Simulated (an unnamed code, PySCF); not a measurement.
# What PBE and CCSD(T) cost for K4H4

K4H4 has 8 atoms, and is taken here as neutral and with spin multiplicity 1. A run at the CCSD(T)/def2-TZVPP level (188 basis functions) needed 66 s in the unnamed code, on 4 threads of an Arm Neoverse V2, building on an earlier run.

Neighbour distances: K–K 4.55 to 4.57 Å, K–H 2.45 Å. Single points, computed with the unnamed code. Settings: no search from other starts. Each one ran with 4 threads of an Arm Neoverse V2.

| Method | Basis | Energy (hartree) | Correlation energy (hartree) | HOMO–LUMO gap (eV) | Wall time | Notes |
| --- | --- | --- | --- | --- | --- | --- |
| BLYP-D4 | def2-TZVP (156 functions) | −2402.04704 | – | 2.80 | 2.9 s | started from an earlier run |
| PBE-D4 | def2-TZVP (156 functions) | −2401.17189 | – | 2.89 | 2.2 s | started from an earlier run |
| B97M-V | def2-TZVP (156 functions) | −2401.47995 | – | 3.30 | 12 s | started from an earlier run |
| r²SCAN-D4 | def2-TZVP (156 functions) | −2401.90299 | – | 3.69 | 4.2 s | started from an earlier run |
| HF | STO-3G (56 functions) | −2374.50075 | – | 9.95 | 0.20 s |  |
| HSE06-D4 | def2-TZVP (156 functions) | −2401.33290 | – | 3.71 | 2.9 s | started from an earlier run |
| PBE0-D4 | def2-TZVP (156 functions) | −2401.36825 | – | 4.38 | 2.7 s | started from an earlier run |
| ωB97X-V | def2-TZVP (156 functions) | −2401.73296 | – | 7.63 | 11 s | started from an earlier run |
| B2PLYP | def2-mTZVPP (92 functions) | −2401.23855 | – | – | 6.0 s | 20 frozen orbitals |
| MP2 | def2-TZVP (156 functions) | −2399.60490 | −0.71210 | – | 1.4 s | 20 frozen orbitals; started from an earlier run |
| RPA@PBE | def2-TZVP (156 functions) | −2400.03787 | −1.17081 | – | 4.1 s | 20 frozen orbitals; started from an earlier run |
| CCSD(T) | def2-TZVPP (188 functions) | −2399.71422 | −0.82065 | – | 66 s | 20 frozen orbitals; started from an earlier run |

No ratio to PBE-D4/def2-TZVP is drawn for the higher levels, because of different settings or a start from an earlier run.

Another geometry was used too. Neighbour distances: K–K 3.57 to 3.73 Å, K–H 1.87 to 1.89 Å. Single points, run with PySCF 2.14.0. Each run used 1 thread of an Intel Xeon at 2.7 GHz.

| Method | Basis | Energy (hartree) | Correlation energy (hartree) | HOMO–LUMO gap (eV) | Notes |
| --- | --- | --- | --- | --- | --- |
| BLYP | def2-SVP (116 functions) | −2401.49266 | – | 2.05 | also forces |
| HF | def2-SVP (116 functions) | −2398.31739 | – | 6.69 | also forces |
| PBE0 | def2-SVP (116 functions) | −2400.83712 | – | 3.43 | also forces |
| MP2 | 6-311G** (180 functions) | −2399.41847 | −0.78707 | – | 20 frozen orbitals; also forces |
| CCSD | def2-SVP (116 functions) | −2398.66226 | −0.34488 | – | 20 frozen orbitals |

On like hardware and at like settings, PBE0/def2-SVP took about as long as BLYP/def2-SVP. No ratio to BLYP/def2-SVP is drawn for MP2/6-311G** or CCSD/def2-SVP, since the runs differ in settings.

The CCSD(T)/def2-TZVPP run was launched with `dft run in.yaml --threads 4 --pin off --events-out ev --progress --plain --max-ram 3916MiB`.

Times are wall-clock times, each measured once on a shared host, where other jobs can slow it. The times of the unnamed code are those of a development build of December 2026. The results hold for the settings shown, and need not be converged.
